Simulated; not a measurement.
Li4ZrO4: results and run times by method

The system is a crystal of composition Li4ZrO4. A run at the r²SCAN level (18 atoms, 4×4×3 k mesh) finished in 39 s, on 1 thread of an Arm Neoverse V1. Every run below took under a minute.

Cell: 18 atoms, space group Cmcm, edges of 5.584, 5.584 and 6.462 Å, angles of 90°, 90° and 84.1°, 11.13 Å³ per atom. Single points with forces, stress, populations and field gradients, run with an electronic-structure code. Settings: a 4×4×3 k mesh; no spin polarisation. Hardware for each run: 1 thread of an Arm Neoverse V1.

Method  Basis        Gap (eV)  Pressure (GPa)  Largest force (eV/Å)  Wall time  Notes
PBE     PAW, 420 eV  4.30      −2.4            0.397                 20 s       also fields on a grid
r²SCAN  PAW, 500 eV  4.88      −4.9            0.495                 39 s

No ratio is drawn from the two times, since the runs differ in settings.

The r²SCAN run was launched with:
    dft run input.yaml --threads 1 --pin off --max-ram 2560MiB --backend cpu --events-out ev --progress --plain --runs-dir out

Each time is the wall time of a single run on a shared host, where other jobs can slow it. The times of the program are those of a development build of December 2026. Gaps are read on the k mesh, which can miss the band edges. The results hold for the settings shown, and need not be converged.
